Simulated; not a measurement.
Tb2C at 2 levels of theory: results, times and hardware

The system is a crystal of composition Tb2C. A run at the r²SCAN level (3 atoms, 4×4×4 k mesh) took 8.9 s, on 4 threads of an Arm Neoverse V1. Every run below took under ten seconds.

Cell: 3 atoms, space group R-3m, edges of 6.527 Å, angles of 32.1°, 23.30 Å³ per atom. Single points with forces, stress, DOS, populations and fields on a grid, run with an electronic-structure code. Settings: a 4×4×4 k mesh; no spin polarisation. Hardware for each run: 4 threads of an Arm Neoverse V1.

Method  Basis        Gap (eV)  Pressure (GPa)  Largest force (eV/Å)  Wall time
PBE     PAW, 420 eV  none      −1.6            0.205                 2.0 s
r²SCAN  PAW, 500 eV  none      0.1             0.020                 8.9 s

No ratio is drawn from the two times, since the runs differ in settings.

The r²SCAN run was launched with:
    dft run input.yaml --threads 4 --pin off --max-ram 6144MiB --backend cpu --events-out ev --progress --plain --runs-dir out

Each time is the wall time of a single run on a host shared with other jobs, which makes it rough. The times of the program are those of a development build of December 2026. The 4×4×4 mesh is coarse, and a denser one would cost more. Results belong to these settings; their convergence is not shown here.
